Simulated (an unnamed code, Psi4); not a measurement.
# What DSD-PBEP86 cost for SiPH3F

SiPH3F (SMILES F[SiH-]P) has 6 atoms, and is taken here with a charge of −1 and with spin multiplicity 3, which need not be its ground state. A run at the DSD-PBEP86/def2-SVPD level (95 basis functions) took 60 s in Psi4, on 1 thread of an AMD EPYC 7R43 (Zen 3).

Neighbour distances: Si–P 2.25 Å, Si–F 1.69 Å, P–H 1.37 to 1.38 Å, Si–H 1.51 Å. Single points, run with Psi4 1.11. Settings: unrestricted. Hardware for each run: 1 thread of an AMD EPYC 7R43 (Zen 3).

| Method | Basis | Energy (hartree) | Wall time | Notes |
| --- | --- | --- | --- | --- |
| HF | 3-21G (41 functions) | −726.92054 | 3.3 s | also forces |
| B3LYP | 6-31G* (56 functions) | −732.40800 | 29 s | also forces |
| HSE06 | def2-SVPD (95 functions) | −731.87322 | 1.7 min | also forces |
| DSD-PBEP86 | def2-SVPD (95 functions) | −731.41811 | 60 s | 11 frozen orbitals; density fitting for correlation |

No ratio to HF/3-21G is drawn for B3LYP/6-31G*, HSE06/def2-SVPD or DSD-PBEP86/def2-SVPD, since the runs differ in settings. The highest filled level lies above zero in at least one run, where the extra charge is then held only by the finite basis.

Another geometry was used too. Neighbour distances: Si–P 2.25 Å, Si–F 1.69 Å, P–H 1.38 Å, Si–H 1.51 Å. Single point, run with the unnamed code. Settings: def2-SVPD (95 functions); unrestricted; no search from other starts. r²SCAN-D4 result: energy −732.08920 hartree.

The highest filled level lies above zero in at least one run, where the extra charge is then held only by the finite basis.

The DSD-PBEP86/def2-SVPD run was launched with `psi4 job.inp job.out -n 1`.

Each time is the wall time of a single run on a shared host, where other jobs can slow it. The results hold for the settings shown, and need not be converged.
